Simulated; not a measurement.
How long does CCSDTQ take for As2H2?

As2H2 has 4 atoms, and is taken here as neutral and with spin multiplicity 1. A run at the CCSDTQ/cc-pVDZ level (64 basis functions) finished in 12 s, on one NVIDIA H100 GPU and 2 threads of an AMD EPYC 7R13 (Zen 3). Every run below took under a minute.

Neighbour distances: As–As 2.23 Å, As–H 1.53 Å. Single points, computed with an electronic-structure code. Settings: cc-pVDZ (64 functions).

Method    Energy (hartree)  Correlation energy (hartree)  Wall time  Hardware                                            Notes
PBE       −4472.21508       –                             1.9 s      1 thread, AMD EPYC 7R13 (Zen 3)                     unrestricted
r²SCAN    −4472.86452       –                             4.2 s      1 thread, AMD EPYC 7R13 (Zen 3)                     unrestricted
HF        −4469.50078       –                             3.4 s      1 thread, AMD EPYC 7R13 (Zen 3)                     unrestricted
B3LYP     −4472.97303       –                             3.0 s      1 thread, AMD EPYC 7R13 (Zen 3)                     unrestricted
PBE0      −4472.34132       –                             3.4 s      1 thread, AMD EPYC 7R13 (Zen 3)                     unrestricted
ωB97M-V   −4472.62640       –                             15 s       1 thread, AMD EPYC 7R13 (Zen 3)                     unrestricted
B2PLYP    −4472.03909       –                             8.5 s      1 thread, AMD EPYC 7R13 (Zen 3)                     28 frozen orbitals; unrestricted
RPA@PBE   −4469.84555       −0.38855                      2.4 s      1 thread, AMD EPYC 7R13 (Zen 3)                     28 frozen orbitals; unrestricted
CCSD(T)   −4469.74742       −0.24665                      11 s       1 thread, AMD EPYC 7R13 (Zen 3)                     28 frozen orbitals; unrestricted
CCSDT(Q)  −4469.75121       −0.25043                      28 s       1 thread, AMD EPYC 7R13 (Zen 3)                     28 frozen orbitals; unrestricted
CCSDTQ    −4469.75132       −0.26190                      12 s       1 × NVIDIA H100 + 2 threads, AMD EPYC 7R13 (Zen 3)  28 frozen orbitals

No ratio to PBE is drawn for the higher levels, because of different hardware or settings or searches for a lower state. ⟨S²⟩ of the unrestricted determinant reaches 0.59, against 0.00 for a pure spin state. CCSDT(Q) lies 3.79 millihartree below CCSD(T). The T1 diagnostic reaches 0.093, so coupled cluster is less dependable here than usual.

Another geometry was used too. Neighbour distances: As–As 2.41 Å, As–H 1.53 Å. Single points, computed with an electronic-structure code. Settings: cc-pVDZ (64 functions). Each one ran with 1 thread of an Intel Xeon Platinum 8488C (Sapphire Rapids).

Method  Energy (hartree)  Correlation energy (hartree)  Wall time  Notes
PBE     −4472.17377       –                             10 s       unrestricted
MP2     −4469.63182       −0.23317                      3.2 s      28 frozen orbitals

No cost ratio is given, since the runs differ in settings. ⟨S²⟩ of the unrestricted determinant reaches 1.01, against 0.00 for a pure spin state.

The CCSDTQ run was launched with:
    dft run in.yaml --threads 2 --pin off --events-out ev --progress --plain --max-ram 24576MiB --backend cuda --devices 0, --max-vram 18GiB

Each time is the wall time of a single run on a shared host, where other jobs can slow it. Other jobs may have used the GPU too. The times of the program are those of a development build of December 2026. Unless noted, its times include a search for a lower state from other starts. The results hold for the settings shown, and need not be converged.
